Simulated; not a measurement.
# HfAlN4H11O3: results and run times by method

HfAlN4H11O3 has 20 atoms, and is taken here as neutral and with spin multiplicity 1. A run at the CCSD(T)/def2-TZVPP level needed 32 s, on one NVIDIA H100 GPU and 4 threads of an AMD EPYC 7R13 (Zen 3). Every run below took under a minute.

Neighbour distances include: Hf–Al 3.10 Å, Hf–O 2.08 Å, Hf–N 2.03 to 2.29 Å, Al–O 1.73 to 1.79 Å. The geometry comes from a search for a transition state. Single points, run with an electronic-structure code. Settings: def2-TZVPP; core potential. Each run used one NVIDIA H100 GPU and 4 threads of an AMD EPYC 7R13 (Zen 3).

| Method | Energy (hartree) | Dipole (D) | Wall time | Notes |
| --- | --- | --- | --- | --- |
| PBE-D4 | −741.76099 | 4.15 | 2.9 s | also forces |
| r²SCAN-D4 | −742.15092 | 4.13 | 4.1 s | also forces |
| B3LYP-D4 | −742.44603 | 4.13 | 3.0 s | also forces |
| PBE0-D4 | −741.75759 | 4.14 | 4.1 s | also forces |
| ωB97M-V | −742.12673 | 4.07 | 4.8 s | also forces |
| PBE-QIDH | −741.52930 | – | 3.8 s |  |
| MP2 | −740.82867 | – | 2.4 s |  |
| CCSD(T) | −740.93455 | – | 32 s |  |

No ratio to PBE-D4 is drawn for the higher levels, because of different settings or a GPU on a shared host.

Each time is the wall time of a single run on a shared host, where other jobs can slow it. Other jobs may have used the GPU too. The times of the program are those of a development build of December 2026. Unless noted, its times include a search for a lower state from other starts. The results hold for the settings shown, and need not be converged.
